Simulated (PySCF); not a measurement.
Timings for CH8OP2Si2: PBE0, B3LYP and more

CH8OP2Si2 (SMILES CO[SiH]1P[SiH2]P1) has 14 atoms, and is taken here as neutral and with spin multiplicity 1. An NMR calculation at the B3LYP/pcSseg-1 level (170 basis functions) finished in 26 s in PySCF, on 1 thread of an Intel Xeon Platinum 8488C (Sapphire Rapids). Every run below took under a minute.

Neighbour distances include: Si–P 2.25 to 2.27 Å, Si–O 1.62 Å, C–O 1.40 Å, P–H 1.38 Å. NMR calculations with field gradients, run with PySCF 2.14.0 (with in-house routines). Settings: pcSseg-1 (170 functions); density fitting. Each run used 1 thread of an Intel Xeon Platinum 8488C (Sapphire Rapids).

Method   Mean C shielding (ppm)  Mean H shielding (ppm)  HOMO–LUMO gap (eV)  Wall time  Notes
B3LYP    129.5                   27.77                   5.78                26 s       continuum solvent, acetonitrile
LC-ωPBE  139.7                   28.00                   10.56               41 s
PBE0     135.5                   27.72                   5.99                25 s

No ratio to B3LYP is drawn for LC-ωPBE or PBE0, since the runs differ in settings.

Times are wall-clock times, each measured once on a host shared with other jobs, which makes it rough. The results hold for the settings shown, and need not be converged.
